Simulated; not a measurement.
# MnAl7 at 2 levels of theory: results, times and hardware

The system is a crystal of composition MnAl7. A run at the r²SCAN level (8 atoms, 6×6×6 k mesh) finished in 23 s, on 1 thread of an Intel Xeon Platinum 8259CL (Cascade Lake). Every run below took under a minute.

Cell: 8 atoms, space group Pm-3, edges of 4.953 Å, angles of 90°, 15.19 Å³ per atom. Single points with forces and stress, computed with an electronic-structure code. Settings: no spin polarisation. Each run used 1 thread of an Intel Xeon Platinum 8259CL (Cascade Lake).

| Method | Basis | k mesh | Gap (eV) | Pressure (GPa) | Largest force (eV/Å) | Wall time |
| --- | --- | --- | --- | --- | --- | --- |
| PBE | PAW, 420 eV | 4×4×4 | none | 0.2 | 0.001 | 3.6 s |
| r²SCAN | PAW, 500 eV | 6×6×6 | none | −3.0 | 0.045 | 23 s |

No ratio is drawn from the two times, since the runs differ in settings.

The r²SCAN run was launched with `dft run input.yaml --threads 1 --pin off --max-ram 2560MiB --backend cpu --events-out ev --progress --plain --runs-dir out`.

Times are wall-clock times, each measured once on a host shared with other jobs, which makes it rough. The times of the program are those of a development build of December 2026. The results hold for the settings shown, and need not be converged.
